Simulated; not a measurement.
# How long does PBE0 take for Nb2H12O11?

Nb2H12O11 has 25 atoms, and is taken here with a charge of +1 and with spin multiplicity 2. A run at the PBE0-D4/def2-SVP level (276 basis functions) finished in 39 s, on 4 threads of an Arm Neoverse V2. Every run below took under a minute.

Neighbour distances: Nb–O 1.87 to 2.36 Å, O–H 0.96 to 1.00 Å. No bond of normal length joins NbH5O5 and NbH7O6, which come within 1.65 Å. Single points, computed with an electronic-structure code. Settings: def2-SVP (276 functions); unrestricted; no search from other starts; core potential. Hardware for each run: 4 threads of an Arm Neoverse V2.

| Method | Energy (hartree) | Wall time | Notes |
| --- | --- | --- | --- |
| PBE-D4 | −947.42284 | 25 s | started from an earlier run |
| BHLYP-D4 | −947.49041 | 45 s | started from an earlier run |
| PBE0-D4 | −947.26709 | 39 s |  |

No ratio to PBE-D4 is drawn for BHLYP-D4 or PBE0-D4, because of different settings or a start from an earlier run.

The PBE0-D4 run was launched with `dft run in.yaml --threads 4 --pin off --events-out ev --progress --plain --max-ram 6963MiB`.

Each time is the wall time of a single run on a host shared with other jobs, which makes it rough. The times of the program are those of a development build of December 2026. The results hold for the settings shown, and need not be converged.
